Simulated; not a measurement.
# CCl2FSi at 3 levels of theory: results, times and hardware

CCl2FSi has 5 atoms, and is taken here with a charge of +1 and with spin multiplicity 1. A run at the PBE0/def2-TZVPD level (212 basis functions) took 14 s, on 1 thread of an Intel Xeon at 2.5 GHz (Skylake/Cascade Lake).

Neighbour distances: Si–Cl 1.92 Å, C–Cl 1.58 Å, Si–F 1.58 Å, Si–C 1.83 Å. Single points, computed with an electronic-structure code. Each one ran with 1 thread of an Intel Xeon Platinum 8259CL (Cascade Lake).
- r²SCAN-D4 (def2-SVP, 82 functions; no search from other starts): 2.0 s; energy −1346.84591 hartree, HOMO–LUMO gap 0.70 eV
- HF (STO-3G, 37 functions): 0.38 s; energy −1329.84055 hartree

No cost ratio is given, since the runs differ in settings.

Another geometry was used too. Neighbour distances: Si–Cl 2.07 Å, C–Cl 1.67 Å, Si–F 1.61 Å, Si–C 1.77 Å. Single point, run with an electronic-structure code. Settings: def2-TZVPD (212 functions). PBE0 took 14 s on 1 thread of an Intel Xeon at 2.5 GHz (Skylake/Cascade Lake). Result: energy −1347.01857 hartree.

The PBE0/def2-TZVPD run was launched with `dft run input.yaml --threads 1 --pin off --max-ram 2610MiB --events-out events.jsonl --progress --plain --runs-dir runs`.

Times are wall-clock times, each measured once on a shared host, where other jobs can slow it. The times of the program are those of a development build of December 2026. Unless noted, its times include a search for a lower state from other starts. Results belong to these settings; their convergence is not shown here.
